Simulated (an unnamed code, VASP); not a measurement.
# SiTe2: results and run times by method

The system is a crystal of composition SiTe2. A run at the HSE06 level (3 atoms, 4×4×4 k mesh) needed 15 min in VASP, with 1 MPI rank on an Intel Xeon.

Cell: 3 atoms, space group R3m, edges of 6.439 Å, angles of 34.9°, 25.95 Å³ per atom. Single points with forces and stress, computed with VASP 6.6.1. Settings: no spin polarisation.
- PBE (plane waves to 500 eV with PAW (Si, Te); 6×6×6 mesh; also fields on a grid): 44 s with 1 MPI rank on an Intel Xeon; no gap, pressure 1.2 GPa, largest force 0.053 eV/Å
- r²SCAN (plane waves to 550 eV with PAW (Si, Te); 6×6×6 mesh): 5.3 min with 1 MPI rank on an AMD EPYC (Zen 5); no gap, pressure 0.8 GPa, largest force 0.167 eV/Å
- HSE06 (plane waves to 400 eV with PAW (Si, Te); 4×4×4 mesh): 15 min with 1 MPI rank on an Intel Xeon; no gap, pressure −0.3 GPa, largest force 0.145 eV/Å

No ratio to PBE is drawn for r²SCAN or HSE06, since the runs differ in hardware or settings. The times of r²SCAN and HSE06 include a first step with PBE, which took 64 s and 14 s.

Starting cell: 3 atoms, space group R3m, edges of 7.629 Å, angles of 26.5°, 25.98 Å³ per atom. Relaxation of cell and atoms, computed with the unnamed code. Further output: fields on a grid. Settings: plane waves to 500 eV with PAW; an 8×8×8 k mesh; no spin polarisation; r²SCAN+rVV10. Result: relaxed volume 27.22 Å³/atom, no gap.

Each step of the HSE06 run was launched with `mpirun -np 1 vasp_std > vasp.out`.

Each time is the wall time of a single run on a host shared with other jobs, which makes it rough. The 4×4×4 mesh is coarse, and a denser one would cost more. Results belong to these settings; their convergence is not shown here.
